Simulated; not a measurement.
# How long does PBE0 take for BGeSiH6F?

BGeSiH6F (SMILES F[BH][GeH2][SiH3]) has 10 atoms, and is taken here as neutral and with spin multiplicity 3, which need not be its ground state. A run at the PBE0/def2-TZVPD level (228 basis functions) needed 11 s, on 2 threads of an Arm Neoverse V2.

Neighbour distances include: Ge–Si 2.39 Å, B–Ge 2.07 Å, B–F 1.32 Å, Ge–H 1.54 Å. Single point, computed with an electronic-structure code. Settings: def2-TZVPD (228 functions); unrestricted. PBE0 took 11 s on 2 threads of an Arm Neoverse V2. Result: energy −2494.22858 hartree.

Another geometry was used too. Neighbour distances include: Ge–Si 2.35 Å, B–Ge 2.01 Å, B–F 1.31 Å, Ge–H 1.51 Å. Single point, run with an electronic-structure code. Settings: def2-SVP (108 functions); unrestricted; no search from other starts. r²SCAN-D4 took 3.6 s on 2 threads of an Arm Neoverse V2. Result: energy −2494.13271 hartree.

The PBE0/def2-TZVPD run was launched with `dft run input.yaml --threads 2 --pin off --max-ram 4350MiB --events-out events.jsonl --progress --plain --runs-dir runs`.

Times are wall-clock times, each measured once on a host shared with other jobs, which makes it rough. The program was a development build of December 2026, and later builds may differ in speed. Unless noted, its times include a search for a lower state from other starts. Results belong to these settings; their convergence is not shown here.
